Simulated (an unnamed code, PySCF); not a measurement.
# SiH4Br: results and run times by method

SiH4Br has 6 atoms, and is taken here as neutral and with spin multiplicity 2. A run at the MP2/def2-QZVPP level (279 basis functions) finished in 5.6 min in PySCF, on 2 threads of an Arm Neoverse V1.

Neighbour distances at the start: Si–H 1.33 to 1.56 Å. No bond of normal length joins SiH4 and Br, which come within 2.44 Å. Geometry optimisation, computed with the unnamed code. Settings: def2-TZVP (109 functions); unrestricted; PBE0-D4. Result: energy −2865.57841 hartree, dipole 2.63 D.

Another geometry was used too. Neighbour distances: Si–H 1.48 to 1.49 Å. No bond of normal length joins SiH4 and Br, which come within 2.86 Å. Single point, run with PySCF 2.14.0. Settings: def2-QZVPP (279 functions); unrestricted; density fitting. MP2 (19 frozen orbitals) took 5.6 min on 2 threads of an Arm Neoverse V1. Result: energy −2864.01826 hartree, correlation energy −0.30912 hartree.

The MP2/def2-QZVPP run was launched with `python input.py`.

Times are wall-clock times, each measured once on a shared host, where other jobs can slow it. Results belong to these settings; their convergence is not shown here.
